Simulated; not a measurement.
# Mo2 at 8 levels of theory: results, times and hardware

Mo2 has 2 atoms, and is taken here as neutral and with spin multiplicity 5, which need not be its ground state. A run at the B2PLYP/def2-QZVPP level (162 basis functions) took 29 s, on one NVIDIA H100 GPU and 2 threads of an AMD EPYC 7R13 (Zen 3). Every run below took under a minute.

Neighbour distances: Mo–Mo 2.16 Å. Single points, computed with an electronic-structure code. Settings: unrestricted; core potential.

| Method | Basis | Energy (hartree) | Correlation energy (hartree) | Wall time | Hardware | Notes |
| --- | --- | --- | --- | --- | --- | --- |
| PBE | def2-SVP (62 functions) | −136.28142 | – | 22 s | 1 thread, AMD EPYC 7R13 (Zen 3) |  |
| r²SCAN | def2-SVP (62 functions) | −136.27317 | – | 39 s | 1 thread, AMD EPYC 7R13 (Zen 3) |  |
| HF | def2-SVP (62 functions) | −134.90678 | – | 22 s | 1 thread, AMD EPYC 7R13 (Zen 3) |  |
| B3LYP | def2-SVP (62 functions) | −136.25997 | – | 6.5 s | 1 thread, AMD EPYC 7R13 (Zen 3) |  |
| PBE0 | def2-SVP (62 functions) | −136.18125 | – | 4.5 s | 1 thread, AMD EPYC 7R13 (Zen 3) |  |
| ωB97M-V | def2-SVP (62 functions) | −135.99353 | – | 18 s | 1 thread, AMD EPYC 7R13 (Zen 3) |  |
| B2PLYP | def2-SVP (62 functions) | −135.84983 | – | 27 s | 1 thread, AMD EPYC 7R13 (Zen 3) | 8 frozen orbitals |
| B2PLYP | def2-QZVPP (162 functions) | −135.93144 | – | 29 s | 1 × NVIDIA H100 + 2 threads, AMD EPYC 7R13 (Zen 3) | 8 frozen orbitals |
| RPA@PBE | def2-SVP (62 functions) | −135.33570 | −0.53520 | 32 s | 1 thread, AMD EPYC 7R13 (Zen 3) | 8 frozen orbitals |

No ratio to PBE/def2-SVP is drawn for the higher levels, because of different hardware or settings or searches for a lower state. ⟨S²⟩ of the unrestricted determinant reaches 8.81, against 6.00 for a pure spin state.

The B2PLYP/def2-QZVPP run was launched with `dft run in.yaml --threads 2 --pin off --events-out ev --progress --plain --max-ram 15360MiB --backend cuda --devices 0, --max-vram 18GiB`.

Times are wall-clock times, each measured once on a host shared with other jobs, which makes it rough. Other jobs may have used the GPU too. The times of the program are those of a development build of December 2026. Unless noted, its times include a search for a lower state from other starts. The results hold for the settings shown, and need not be converged.
